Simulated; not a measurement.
# Timings for Si3H5O: HF and r²SCAN

Si3H5O (SMILES O=[Si]([SiH2])[SiH3]) has 9 atoms, and is taken here as neutral and with spin multiplicity 2. A run at the r²SCAN-D4/def2-SVP level (93 basis functions) needed 1.5 s, on 2 threads of an Intel Xeon 6975P-C (Granite Rapids).

Neighbour distances: Si–Si 2.26 to 2.31 Å, Si–O 1.52 Å, Si–H 1.46 to 1.47 Å. Single points, computed with an electronic-structure code. Settings: unrestricted. Hardware for each run: 2 threads of an Intel Xeon 6975P-C (Granite Rapids).

| Method | Basis | Energy (hartree) | Wall time | Notes |
| --- | --- | --- | --- | --- |
| r²SCAN-D4 | def2-SVP (93 functions) | −946.19698 | 1.5 s | no search from other starts |
| HF | STO-3G (37 functions) | −933.47446 | 0.58 s |  |

No ratio is drawn from the two times, since the runs differ in settings. ⟨S²⟩ of the unrestricted determinant reaches 1.26, against 0.75 for a pure spin state.

The r²SCAN-D4/def2-SVP run was launched with `dft run input.yaml --threads 2 --pin off --max-ram 4350MiB --events-out events.jsonl --progress --plain --runs-dir runs`.

Times are wall-clock times, each measured once on a host shared with other jobs, which makes it rough. The times of the program are those of a development build of December 2026. Unless noted, its times include a search for a lower state from other starts. Results belong to these settings; their convergence is not shown here.
